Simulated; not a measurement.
# The cost of calculations on C8H20Al2Cl2

C8H20Al2Cl2 has 32 atoms, and is taken here with a charge of −1 and with spin multiplicity 2. A run at the PBE0-D4/def2-SVP level (284 basis functions) took 52 s, on 4 threads of an Arm Neoverse N1. Every run below took under a minute.

Neighbour distances: Al–Cl 2.34 to 2.36 Å, Al–C 1.97 Å, C–C 1.54 Å, C–H 1.11 to 1.12 Å. Single points, run with an electronic-structure code. Settings: def2-SVP (284 functions); unrestricted; no search from other starts. Each run used 4 threads of an Arm Neoverse N1.

| Method | Energy (hartree) | Wall time | Notes |
| --- | --- | --- | --- |
| PBE-D4 | −1720.55512 | 27 s | started from an earlier run |
| PBE0-D4 | −1720.74712 | 52 s |  |

No cost ratio is given, since the runs differ in settings. The highest filled level lies above zero in at least one run, where the extra charge is then held only by the finite basis.

The PBE0-D4 run was launched with `dft run in.yaml --threads 4 --pin off --events-out ev --progress --plain --max-ram 6963MiB`.

Each time is the wall time of a single run on a host shared with other jobs, which makes it rough. The times of the program are those of a development build of December 2026. The results hold for the settings shown, and need not be converged.
